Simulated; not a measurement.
# What HF and r²SCAN cost for CH6AlGaGe

CH6AlGaGe has 10 atoms, and is taken here as neutral and with spin multiplicity 1. A run at the r²SCAN-D4/def2-SVP level (126 basis functions) needed 2.6 s, on 2 threads of an Arm Neoverse V2. Every run below took under ten seconds.

Neighbour distances include: Ga–Ge 2.93 Å, Ga–Al 2.82 Å, Ge–C 1.93 Å, Al–C 2.06 Å. Single points, run with an electronic-structure code. Each run used 2 threads of an Arm Neoverse V2.

| Method | Basis | Energy (hartree) | Wall time | Notes |
| --- | --- | --- | --- | --- |
| r²SCAN-D4 | def2-SVP (126 functions) | −4285.27045 | 2.6 s | no search from other starts |
| HF | STO-3G (56 functions) | −4232.36109 | 1.2 s |  |

No cost ratio is given, since the runs differ in settings.

The r²SCAN-D4/def2-SVP run was launched with `dft run input.yaml --threads 2 --pin off --max-ram 4350MiB --events-out events.jsonl --progress --plain --runs-dir runs`.

Times are wall-clock times, each measured once on a host shared with other jobs, which makes it rough. The times of the program are those of a development build of December 2026. Unless noted, its times include a search for a lower state from other starts. The results hold for the settings shown, and need not be converged.
